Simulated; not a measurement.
C5H7FOS: results and run times by method

C5H7FOS (SMILES CC1(S)C(=O)CC1F) has 15 atoms, and is taken here as neutral and with spin multiplicity 1. A run at the CCSD(T)/def2-SVP level (151 basis functions) needed 42 s, on 4 threads of an Arm Neoverse V1. Every run below took under a minute.

Neighbour distances include: C–S 1.85 Å, C–F 1.38 Å, C–O 1.21 Å, C–C 1.51 to 1.56 Å. Single points, run with an electronic-structure code. Each one ran with 4 threads of an Arm Neoverse V1.

Method   Basis                       Energy (hartree)  Correlation energy (hartree)  Wall time  Notes
MP2      def2-TZVPP (357 functions)  −766.84429        −1.47855                      12 s       12 frozen orbitals
CCSD(T)  def2-SVP (151 functions)    −766.07786        −1.27769                      42 s       12 frozen orbitals

No ratio is drawn from the two times, since the runs differ in settings.

Another geometry was used too. Neighbour distances include: C–S 1.84 Å, C–F 1.37 Å, C–O 1.19 Å, C–C 1.51 to 1.55 Å. Single point, computed with an electronic-structure code. Settings: def2-SVP (151 functions); no search from other starts. r²SCAN-D4 took 2.1 s on 4 threads of an Arm Neoverse V1. Result: energy −767.34999 hartree.

The CCSD(T)/def2-SVP run was launched with:
    dft run input.yaml --threads 4 --pin off --max-ram 7830MiB --events-out events.jsonl --progress --plain --runs-dir runs

Each time is the wall time of a single run on a shared host, where other jobs can slow it. The times of the program are those of a development build of December 2026. Unless noted, its times include a search for a lower state from other starts. Results belong to these settings; their convergence is not shown here.
